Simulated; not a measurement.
# How long does r²SCAN take for CH5BeNaSn?

CH5BeNaSn has 9 atoms, and is taken here as neutral and with spin multiplicity 1. A run at the r²SCAN-D4/def2-SVP level (89 basis functions) finished in 0.86 s, on 2 threads of an Intel Xeon 6975P-C (Granite Rapids). Every run below took under ten seconds.

Neighbour distances include: Na–Sn 3.06 Å, Sn–C 2.25 Å, Na–C 2.92 Å, Na–Be 2.70 Å. Single points, computed with an electronic-structure code. Each run used 2 threads of an Intel Xeon 6975P-C (Granite Rapids).
- r²SCAN-D4 (def2-SVP, 89 functions; no search from other starts; core potential): 0.86 s; energy −432.22812 hartree
- HF (STO-3G, 51 functions): 0.28 s; energy −6177.70941 hartree

No ratio is drawn from the two times, since the runs differ in settings.

The r²SCAN-D4/def2-SVP run was launched with `dft run input.yaml --threads 2 --pin off --max-ram 4350MiB --events-out events.jsonl --progress --plain --runs-dir runs`.

Times are wall-clock times, each measured once on a shared host, where other jobs can slow it. The times of the program are those of a development build of December 2026. Unless noted, its times include a search for a lower state from other starts. Results belong to these settings; their convergence is not shown here.
